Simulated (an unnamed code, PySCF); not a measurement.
# Timings for C2H7Ga: PBE and more

C2H7Ga has 10 atoms, and is taken here as neutral and with spin multiplicity 3, which need not be its ground state.

Neighbour distances: Ga–C 1.98 Å, Ga–H 1.59 Å, C–H 1.11 Å. Single points, run with the unnamed code. Settings: def2-TZVP (152 functions); unrestricted; no search from other starts. Hardware for each run: 4 threads of an Arm Neoverse V2.
- PBE-D4 (started from an earlier run): 2.2 s; energy −2004.71918 hartree
- r²SCAN-D4 (started from an earlier run): 9.5 s; energy −2005.06377 hartree
- PBE0-D4: 5.5 s; energy −2004.76597 hartree

No ratio to PBE-D4 is drawn for r²SCAN-D4 or PBE0-D4, because of different settings or a start from an earlier run.

Another geometry was used too. Neighbour distances: Ga–C 1.97 Å, Ga–H 1.58 Å, C–H 1.09 to 1.10 Å. Single point, run with PySCF 2.14.0. Settings: aug-pc-1 (145 functions); unrestricted; MP2 (11 frozen orbitals). Result: energy −2003.12565 hartree, correlation energy −0.38836 hartree.

The MP2/aug-pc-1 run was launched with `OMP_NUM_THREADS=1 python job.py`.

Times are wall-clock times, each measured once on a host shared with other jobs, which makes it rough. The unnamed code was a development build of December 2026, and later builds may differ in speed. The results hold for the settings shown, and need not be converged.
